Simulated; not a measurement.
# What PBE and r²SCAN cost for Li2ZrF6

The system is a crystal of composition Li2ZrF6. A relaxation of cell and atoms at the r²SCAN level (9 atoms, 6×6×6 k mesh) finished in 2.6 min, on 1 thread of an Arm Neoverse N1. Every run below took under five minutes.

Starting cell: 9 atoms, space group P-31m, edges of 5.051, 5.051 and 4.700 Å, angles of 90°, 90° and 120°, 11.54 Å³ per atom. Relaxations of cell and atoms, computed with an electronic-structure code. Settings: a 6×6×6 k mesh; no spin polarisation.

| Method | Basis | Relaxed volume (Å³/atom) | Gap (eV) | Wall time | Hardware |
| --- | --- | --- | --- | --- | --- |
| PBE | PAW, 420 eV | 11.56 | 6.76 | 11 s | 1 thread, Intel Xeon 6975P-C (Granite Rapids) |
| r²SCAN | PAW, 500 eV | 10.94 | 7.49 | 2.6 min | 1 thread, Arm Neoverse N1 |

No cost ratio is given, since the runs differ in hardware and settings.

The r²SCAN run was launched with `dft run input.yaml --threads 1 --pin off --max-ram 2560MiB --backend cpu --events-out ev --progress --plain --runs-dir out`.

Times are wall-clock times, each measured once on a host shared with other jobs, which makes it rough. The program was a development build of December 2026, and later builds may differ in speed. Gaps are read on the k mesh, which can miss the band edges. Results belong to these settings; their convergence is not shown here.
